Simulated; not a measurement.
# How long does CCSD(T) take for ZnSiHOF?

ZnSiHOF has 5 atoms, and is taken here as neutral and with spin multiplicity 1. A run at the CCSD(T)/def2-TZVP level (153 basis functions) finished in 3.5 min, on 1 thread of an Arm Neoverse N1.

Neighbour distances include: Zn–Si 2.86 Å, Zn–O 1.86 Å, Si–F 1.73 Å, Si–O 1.64 Å. Single points, run with an electronic-structure code. Each one ran with 1 thread of an Arm Neoverse N1.

| Method | Basis | Energy (hartree) | Correlation energy (hartree) | HOMO–LUMO gap (eV) | Dipole (D) | Wall time | Notes |
| --- | --- | --- | --- | --- | --- | --- | --- |
| PBE0 | def2-TZVPD (183 functions) | −2244.19368 | – | 6.01 | 0.42 | 18 s | also forces |
| CCSD(T) | def2-TZVP (153 functions) | −2243.02666 | −1.22418 | – | – | 3.5 min | 12 frozen orbitals |

No ratio is drawn from the two times, since the runs differ in settings.

The CCSD(T)/def2-TZVP run was launched with `dft run input.yaml --threads 1 --pin off --max-ram 2610MiB --events-out events.jsonl --progress --plain --runs-dir runs`.

Times are wall-clock times, each measured once on a host shared with other jobs, which makes it rough. The program was a development build of December 2026, and later builds may differ in speed. Unless noted, its times include a search for a lower state from other starts. Results belong to these settings; their convergence is not shown here.
